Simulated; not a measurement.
# The cost of calculations on Sn2Cl3

Sn2Cl3 has 5 atoms, and is taken here with a charge of +1 and with spin multiplicity 1. A run at the PBE0-D4/def2-TZVP level (211 basis functions) took 3.5 s, on 4 threads of an AMD EPYC 7B13 (Zen 3), building on an earlier run.

Neighbour distances: Sn–Cl 2.64 Å. Single points, run with an electronic-structure code. Settings: def2-TZVP (211 functions); no search from other starts; core potential; started from an earlier run. Each one ran with 4 threads of an AMD EPYC 7B13 (Zen 3).
- PBE-D4: 1.9 s; energy −1808.66924 hartree, HOMO–LUMO gap 4.31 eV
- PBE0-D4: 3.5 s; energy −1808.78006 hartree, HOMO–LUMO gap 6.03 eV

No ratio is drawn from the two times, because of a start from an earlier run.

The PBE0-D4 run was launched with `dft run in.yaml --threads 4 --pin off --events-out ev --progress --plain --max-ram 4787MiB`.

Each time is the wall time of a single run on a shared host, where other jobs can slow it. The times of the program are those of a development build of December 2026. The results hold for the settings shown, and need not be converged.
